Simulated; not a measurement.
# ZnH3SOCl at 2 levels of theory: results, times and hardware

ZnH3SOCl has 7 atoms, and is taken here as neutral and with spin multiplicity 1. A geometry optimisation at the BHLYP-D4/def2-SVP level (96 basis functions) took 19 s, on 2 threads of an Intel Xeon 6975P-C (Granite Rapids). Every run below took under a minute.

Neighbour distances at the start: Zn–Cl 2.11 Å, Zn–O 1.79 Å, S–H 1.34 to 1.38 Å, O–H 0.95 Å. No bond of normal length joins ZnHOCl and H2S, which come within 2.21 Å. Geometry optimisation, computed with an electronic-structure code. Settings: def2-SVP (96 functions). BHLYP-D4 took 19 s on 2 threads of an Intel Xeon 6975P-C (Granite Rapids). Result: energy −2714.23368 hartree, dipole 2.93 D.

Neighbour distances at the start: Zn–Cl 2.11 Å, Zn–O 1.79 Å, S–H 1.36 to 1.39 Å, O–H 0.98 Å. No bond of normal length joins ZnHOCl and H2S, which come within 2.21 Å. Geometry optimisation, computed with an electronic-structure code. Settings: def2-SVP (96 functions). PBE took 18 s on 2 threads of an Arm Neoverse V1. Result: energy −2713.58199 hartree, dipole 2.73 D.

The BHLYP-D4 run was launched with `dft run input.yaml --threads 2 --pin off --max-ram 3072MiB --backend cpu --events-out ev --progress --plain --runs-dir out`.

Each time is the wall time of a single run on a host shared with other jobs, which makes it rough. The times of the program are those of a development build of December 2026. Unless noted, its times include a search for a lower state from other starts. The results hold for the settings shown, and need not be converged.
